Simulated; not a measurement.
How long does CCSD(T) take for CH2BO?

CH2BO (SMILES [BH2-]=C=O) has 5 atoms, and is taken here with a charge of −1 and with spin multiplicity 1. A run at the CCSD(T)/def2-TZVPPD level (148 basis functions) finished in 26 s, on 1 thread of an Arm Neoverse V1. Every run below took under a minute.

Neighbour distances: C–O 1.20 Å, B–C 1.43 Å, B–H 1.22 Å. Single points, computed with an electronic-structure code. Each one ran with 1 thread of an Arm Neoverse V1.

Method   Basis                        Energy (hartree)  Correlation energy (hartree)  HOMO–LUMO gap (eV)  Wall time  Notes
PBE0     def2-TZVPD (132 functions)   −139.26392        –                             3.02                2.6 s      also forces
CCSD(T)  def2-TZVPPD (148 functions)  −139.14507        −0.54994                      –                   26 s       3 frozen orbitals

No ratio is drawn from the two times, since the runs differ in settings. The highest filled level lies above zero in at least one run, where the extra charge is then held only by the finite basis.

Another geometry was used too. Neighbour distances: C–O 1.24 Å, B–C 1.40 Å, B–H 1.21 Å. Single point, computed with an electronic-structure code. Settings: def2-SVPD (79 functions); no search from other starts. r²SCAN-D4 took 1.3 s on 1 thread of an Arm Neoverse V1. Result: energy −139.19280 hartree.

The CCSD(T)/def2-TZVPPD run was launched with:
    dft run input.yaml --threads 1 --pin off --max-ram 2610MiB --events-out events.jsonl --progress --plain --runs-dir runs

Each time is the wall time of a single run on a host shared with other jobs, which makes it rough. The times of the program are those of a development build of December 2026. Unless noted, its times include a search for a lower state from other starts. The results hold for the settings shown, and need not be converged.
